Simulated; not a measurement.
# How long does r²SCAN take for SeI2?

The system is a crystal of composition SeI2. A relaxation of cell and atoms at the r²SCAN+rVV10 level (6 atoms, 6×6×6 k mesh) took 3.9 min, on 2 threads of an AMD EPYC 7R13 (Zen 3). Every run below took under five minutes.

Starting cell: 6 atoms, space group Cmmm, edges of 8.601 Å, angles of 148.8°, 63.3° and 126.5°, 43.70 Å³ per atom. Relaxation of cell and atoms, computed with an electronic-structure code. Settings: plane waves to 500 eV with PAW; a 6×6×6 k mesh; no spin polarisation. r²SCAN+rVV10 took 3.9 min on 2 threads of an AMD EPYC 7R13 (Zen 3). Result: relaxed volume 41.71 Å³/atom, gap 0.18 eV.

Starting cell: 6 atoms, space group Ibam, edges of 7.582 Å, angles of 126°, 78.3° and 128°, 44.85 Å³ per atom. Relaxation of cell and atoms, computed with an electronic-structure code. Further output: fields on a grid. Settings: plane waves to 420 eV with PAW; a 4×4×4 k mesh; no spin polarisation. PBEsol took 3.4 min on 2 threads of an AMD EPYC 7R13 (Zen 3). Result: relaxed volume 43.70 Å³/atom, gap 0.14 eV.

The r²SCAN+rVV10 run was launched with `dft run input.yaml --threads 2 --pin off --max-ram 29491MiB --backend cpu --events-out ev --progress --plain --runs-dir out`.

Times are wall-clock times, each measured once on a shared host, where other jobs can slow it. The times of the program are those of a development build of December 2026. Gaps are read on the k mesh, which can miss the band edges. Results belong to these settings; their convergence is not shown here.
